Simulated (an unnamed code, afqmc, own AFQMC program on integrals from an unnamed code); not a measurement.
# BSiH at 14 levels of theory: results, times and hardware

BSiH has 3 atoms, and is taken here as neutral and with spin multiplicity 1. A run at the CCSD(T)/def2-QZVPP level (157 basis functions) needed 14 s in the unnamed code, on one NVIDIA H100 GPU and 1 thread of an AMD EPYC 7R13 (Zen 3).

Neighbour distances: B–Si 1.90 Å, B–H 1.19 Å. The geometry need not be a minimum. Single points, computed with the unnamed code.

| Method | Basis | Energy (hartree) | Correlation energy (hartree) | Wall time | Hardware | Notes |
| --- | --- | --- | --- | --- | --- | --- |
| PBE | cc-pVTZ (78 functions) | −314.62117 | – | 32 s | 1 thread, Intel Xeon at 2.5 GHz | unrestricted |
| r²SCAN | cc-pVTZ (78 functions) | −314.77067 | – | 39 s | 1 thread, Intel Xeon at 2.5 GHz | unrestricted |
| HF | cc-pVTZ (78 functions) | −314.09244 | – | 12 s | 1 thread, Intel Xeon at 2.5 GHz | unrestricted |
| B3LYP | cc-pVTZ (78 functions) | −314.83928 | – | 25 s | 1 thread, Intel Xeon at 2.5 GHz | unrestricted |
| PBE0 | cc-pVTZ (78 functions) | −314.65255 | – | 23 s | 1 thread, Intel Xeon at 2.5 GHz | unrestricted |
| ωB97M-V | cc-pVTZ (78 functions) | −314.77404 | – | 31 s | 1 thread, Intel Xeon at 2.5 GHz | unrestricted |
| B2PLYP | cc-pVTZ (78 functions) | −314.66445 | – | 22 s | 1 thread, Intel Xeon at 2.5 GHz | 6 frozen orbitals; unrestricted |
| MP2 | 6-31G (24 functions) | −314.10148 | −0.07780 | 6.0 s | 1 thread, Intel Xeon at 2.5 GHz | 6 frozen orbitals; unrestricted; also forces |
| RPA@PBE | cc-pVTZ (78 functions) | −314.41255 | −0.33690 | 38 s | 1 thread, Intel Xeon at 2.5 GHz | 6 frozen orbitals; unrestricted |
| SC-NEVPT2(2,2) | 6-31G (24 functions) | −314.08883 | – | 2.4 s | 1 thread, Intel Xeon at 2.5 GHz | frozen core |
| CCSD(T) | def2-TZVPP (87 functions) | −314.27236 | −0.21861 | 12 s | 1 × NVIDIA H100 + 1 thread, AMD EPYC 7R13 (Zen 3) | 6 frozen orbitals |
| CCSD(T) | def2-QZVPP (157 functions) | −314.29074 | −0.22785 | 14 s | 1 × NVIDIA H100 + 1 thread, AMD EPYC 7R13 (Zen 3) | 6 frozen orbitals |
| full CI | 6-31G (24 functions) | −314.11755 | – | 46 s | 1 thread, Intel Xeon at 2.5 GHz | 6 frozen orbitals |

No ratio to PBE/cc-pVTZ is drawn for the higher levels, because of different hardware or settings or searches for a lower state. ⟨S²⟩ of the unrestricted determinant reaches 1.02, against 0.00 for a pure spin state. A busy host probably lengthened several of these runs.

The geometry is the same as above. Single point, run with afqmc (an in-house AFQMC program). Settings: cc-pVDZ (37 functions); 8 correlated electrons; integrals made beforehand; AFQMC/HF (phaseless, with the HF trial state; statistical error 0.82 millihartree). Result: energy −314.23101 hartree.

Another geometry was used too. Neighbour distances: B–Si 2.13 Å, B–H 1.19 Å. The geometry need not be a minimum. Single points, run with the unnamed code. Settings: 6-31G (24 functions).

| Method | Energy (hartree) | Correlation energy (hartree) | Wall time | Hardware | Notes |
| --- | --- | --- | --- | --- | --- |
| PBE | −314.55959 | – | 1.4 s | 1 thread, AMD EPYC 7R13 (Zen 3) | unrestricted |
| CCSDT(Q) | −314.11312 | −0.12888 | 3.9 s | 1 × NVIDIA H100 + 1 thread, AMD EPYC 7R13 (Zen 3) | 6 frozen orbitals |

No ratio is drawn from the two times, since the runs differ in hardware and settings. ⟨S²⟩ of the unrestricted determinant reaches 1.00, against 0.00 for a pure spin state.

The CCSD(T)/def2-QZVPP run was launched with `dft run in.yaml --threads 1 --pin off --events-out ev --progress --plain --max-ram 24576MiB --backend cuda --devices 0, --max-vram 18GiB`.

Times are wall-clock times, each measured once on a host shared with other jobs, which makes it rough. Other jobs may have used the GPU too. The times of the unnamed code are those of a development build of December 2026. Unless noted, its times include a search for a lower state from other starts. The results hold for the settings shown, and need not be converged.
